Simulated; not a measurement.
# CH8Al2Ge: results and run times by method

CH8Al2Ge (SMILES [AlH2][CH2][AlH][GeH3]) has 12 atoms, and is taken here as neutral and with spin multiplicity 1. A run at the CCSD(T)/def2-TZVPP level (275 basis functions) needed 4.3 min, on 4 threads of an Arm Neoverse V1. Every run below took under five minutes.

Neighbour distances include: Al–Ge 2.48 Å, Al–C 1.94 Å, Ge–H 1.54 Å, Al–H 1.59 Å. Single points, run with an electronic-structure code. Each run used 4 threads of an Arm Neoverse V1.

| Method | Basis | Energy (hartree) | Correlation energy (hartree) | HOMO–LUMO gap (eV) | Dipole (D) | Wall time | Notes |
| --- | --- | --- | --- | --- | --- | --- | --- |
| BLYP-D4 | def2-TZVPP (275 functions) | −2604.83488 | – | 3.60 | – | 3.4 s |  |
| revPBE-D4 | def2-TZVPP (275 functions) | −2604.53407 | – | 3.68 | – | 3.2 s |  |
| B97M-V | def2-TZVPP (275 functions) | −2604.30305 | – | 4.01 | – | 14 s |  |
| r²SCAN-D4 | def2-TZVPP (275 functions) | −2604.70265 | – | 4.10 | 1.45 | 8.0 s | also forces |
| CAM-B3LYP-D4 | def2-TZVPP (275 functions) | −2604.90336 | – | 7.56 | – | 6.5 s |  |
| HSE06-D4 | def2-TZVPP (275 functions) | −2604.23645 | – | 4.64 | – | 6.0 s |  |
| PBE0-D4 | def2-TZVPP (275 functions) | −2604.25200 | – | 5.40 | – | 5.5 s |  |
| B2PLYP | def2-TZVPP (275 functions) | −2604.14280 | – | – | – | 8.5 s | 20 frozen orbitals |
| MP2 | def2-QZVPP (526 functions) | −2602.69481 | −0.89092 | – | – | 36 s | 20 frozen orbitals |
| RPA@PBE | def2-TZVPP (275 functions) | −2602.76432 | −1.08505 | – | – | 7.5 s | 20 frozen orbitals |
| CCSD(T) | def2-TZVPP (275 functions) | −2602.42692 | −0.68138 | – | – | 4.3 min | 20 frozen orbitals |

At the same numerical settings on the same kind of machine, B2PLYP/def2-TZVPP took about 2.5 times as long as BLYP-D4/def2-TZVPP, RPA@PBE/def2-TZVPP about 2.2 times and CCSD(T)/def2-TZVPP about 75 times. No ratio to BLYP-D4/def2-TZVPP is drawn for r²SCAN-D4/def2-TZVPP or MP2/def2-QZVPP, since the runs differ in settings.

The CCSD(T)/def2-TZVPP run was launched with `dft run in.yaml --threads 4 --pin off --events-out ev --progress --plain --max-ram 10444MiB`.

Each time is the wall time of a single run on a host shared with other jobs, which makes it rough. The program was a development build of December 2026, and later builds may differ in speed. Unless noted, its times include a search for a lower state from other starts. Results belong to these settings; their convergence is not shown here.
